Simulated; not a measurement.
# Timings for Cs2CuInCl6: PBE and r²SCAN

The system is a crystal of composition Cs2CuInCl6. A run at the r²SCAN level (10 atoms, 4×4×4 k mesh) took 16 s, on 2 threads of an Arm Neoverse V2.

Cell: 10 atoms, space group Fm-3m, edges of 7.232 Å, angles of 60°, 26.74 Å³ per atom. Single points with forces, stress and bands on a path, run with an electronic-structure code. Settings: a 4×4×4 k mesh; no spin polarisation. Hardware for each run: 2 threads of an Arm Neoverse V2.
- PBE (plane waves to 420 eV with PAW): 6.8 s; no gap, pressure 1.5 GPa, largest force 0.145 eV/Å
- r²SCAN (plane waves to 500 eV with PAW): 16 s; gap 0.09 eV, pressure 0.0 GPa, largest force 0.000 eV/Å

No cost ratio is given, since the runs differ in settings.

The r²SCAN run was launched with `dft run input.yaml --threads 2 --pin off --max-ram 3686MiB --backend cpu --events-out ev --progress --plain --runs-dir out`.

Each time is the wall time of a single run on a host shared with other jobs, which makes it rough. The program was a development build of December 2026, and later builds may differ in speed. Gaps are read on the k mesh, which can miss the band edges. The results hold for the settings shown, and need not be converged.
